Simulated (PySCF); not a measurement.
# How long does PBE0 take for CClGaO2?

CClGaO2 (SMILES O=C=O.[Cl][Ga]) has 5 atoms, and is taken here as neutral and with spin multiplicity 1. An NMR calculation at the PBE0/pcSseg-2 level (214 basis functions) finished in 29 s in PySCF, on 1 thread of an AMD EPYC 7R43 (Zen 3). Every run below took under a minute.

Neighbour distances: Ga–Cl 2.27 Å, C–O 1.16 Å. No bond of normal length joins GaCl and CO2, which come within 2.96 Å. TDDFT calculation with polarisability, run with PySCF 2.14.0 (with in-house routines). Settings: def2-SVPD (131 functions); density fitting. CAM-B3LYP (6 singlets and 2 triplets) took 12 s on 1 thread of an AMD EPYC 7R43 (Zen 3). Result: lowest singlet excitation 4.94 eV, HOMO–LUMO gap 7.99 eV.

The geometry is the same as above. NMR calculation with field gradients, computed with PySCF 2.14.0 (with in-house routines). Settings: pcSseg-2 (214 functions); density fitting. PBE0 took 29 s on 1 thread of an AMD EPYC 7R43 (Zen 3). Result: mean C shielding 51.4 ppm, HOMO–LUMO gap 5.76 eV.

Times are wall-clock times, each measured once on a host shared with other jobs, which makes it rough. Results belong to these settings; their convergence is not shown here.
